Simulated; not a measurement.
# What PBE and CCSD(T) cost for MgBH

MgBH has 3 atoms, and is taken here with a charge of +1 and with spin multiplicity 4, which need not be its ground state. A run at the CCSD(T)/def2-QZVPP level (150 basis functions) took 18 s, on 4 threads of an Arm Neoverse V1. Every run below took under a minute.

Neighbour distances: Mg–B 2.25 Å, Mg–H 1.70 Å. Single points, run with an electronic-structure code. Settings: def2-QZVPP (150 functions); unrestricted.

| Method | Energy (hartree) | Correlation energy (hartree) | Wall time | Hardware | Notes |
| --- | --- | --- | --- | --- | --- |
| BLYP | −224.97598 | – | 21 s | 1 thread, Arm Neoverse V1 |  |
| PBE | −224.80801 | – | 15 s | 1 thread, Arm Neoverse V1 |  |
| B97M-V | −224.94080 | – | 40 s | 1 thread, Arm Neoverse V1 |  |
| r²SCAN | −224.93737 | – | 24 s | 1 thread, Arm Neoverse V1 |  |
| HF | −224.39523 | – | 5.5 s | 1 thread, Arm Neoverse V1 |  |
| B3LYP | −224.99802 | – | 4.8 s | 1 thread, Arm Neoverse V1 |  |
| PBE0 | −224.82972 | – | 4.9 s | 1 thread, Arm Neoverse V1 |  |
| ωB97M-V | −224.93177 | – | 19 s | 1 thread, Arm Neoverse V1 |  |
| B2PLYP | −224.83081 | – | 11 s | 1 thread, Arm Neoverse V1 | 6 frozen orbitals |
| CCSD(T) | −224.47827 | −0.08303 | 18 s | 4 threads, Arm Neoverse V1 | 6 frozen orbitals |

No ratio to PBE is drawn for the higher levels, because of different hardware or searches for a lower state.

The CCSD(T) run was launched with `dft run in.yaml --threads 4 --pin off --events-out ev --progress --plain --max-ram 9574MiB`.

Times are wall-clock times, each measured once on a host shared with other jobs, which makes it rough. The times of the program are those of a development build of December 2026. Unless noted, its times include a search for a lower state from other starts. Results belong to these settings; their convergence is not shown here.
